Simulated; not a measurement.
# What RPBE and BHLYP cost for C5H5

C5H5 (SMILES [CH]1C=CC=C1) has 10 atoms, and is taken here as neutral and with spin multiplicity 4, which need not be its ground state. A run at the BHLYP/aug-cc-pVTZ level (345 basis functions) finished in 7.5 s, on one NVIDIA H100 GPU and 2 threads of an AMD EPYC 7R13 (Zen 3). Every run below took under a minute.

Neighbour distances: C–C 1.36 to 1.47 Å, C–H 1.08 Å. Single points, run with an electronic-structure code.
- RPBE (cc-pVTZ, 220 functions; restricted open-shell): 37 s on 2 threads of an AMD EPYC 7R13 (Zen 3); energy −193.35629 hartree
- BHLYP (aug-cc-pVTZ, 345 functions; unrestricted): 7.5 s on one NVIDIA H100 GPU and 2 threads of an AMD EPYC 7R13 (Zen 3); energy −193.23012 hartree

No ratio is drawn from the two times, since the runs differ in hardware and settings.

The BHLYP/aug-cc-pVTZ run was launched with `dft run in.yaml --threads 2 --pin off --events-out ev --progress --plain --max-ram 22528MiB --backend cuda --devices 0, --max-vram 18GiB`.

Times are wall-clock times, each measured once on a host shared with other jobs, which makes it rough. Other jobs may have used the GPU too. The times of the program are those of a development build of December 2026. Unless noted, its times include a search for a lower state from other starts. The results hold for the settings shown, and need not be converged.
